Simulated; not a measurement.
# How long does r²SCAN take for Si18O35Br?

The system is a supercell of composition Si18O35Br with a charge of +1 per cell. A run at the r²SCAN level (54 atoms, 3×3×2 k mesh) needed 4.6 min, on 4 threads of an Arm Neoverse N1.

Starting cell: 54 atoms, edges of 8.514, 8.514 and 10.818 Å, angles of 90°, 90° and 120°, 12.58 Å³ per atom. Relaxation of the atoms, computed with an electronic-structure code. Further output: populations and field gradients. Settings: plane waves to 420 eV with PAW; a 3×3×2 k mesh; no spin polarisation. PBE took 11 min on 4 threads of an Arm Neoverse N1. Result: gap 5.61 eV.

Cell: 54 atoms, edges of 8.514, 8.514 and 10.818 Å, angles of 90°, 90° and 120°, 12.58 Å³ per atom. Its atoms' positions may differ from those above. Single point with forces, stress, populations, fields on a grid and field gradients, computed with an electronic-structure code. Settings: plane waves to 500 eV with PAW; a 3×3×2 k mesh; no spin polarisation. r²SCAN took 4.6 min on 4 threads of an Arm Neoverse N1. Result: gap 6.30 eV, largest force 0.408 eV/Å.

The r²SCAN run was launched with `dft run input.yaml --threads 4 --pin off --max-ram 8192MiB --backend cpu --events-out ev --progress --plain --runs-dir out`.

Times are wall-clock times, each measured once on a shared host, where other jobs can slow it. The program was a development build of December 2026, and later builds may differ in speed. Gaps lie between the cell's highest filled and lowest empty level on the k mesh. The results hold for the settings shown, and need not be converged.
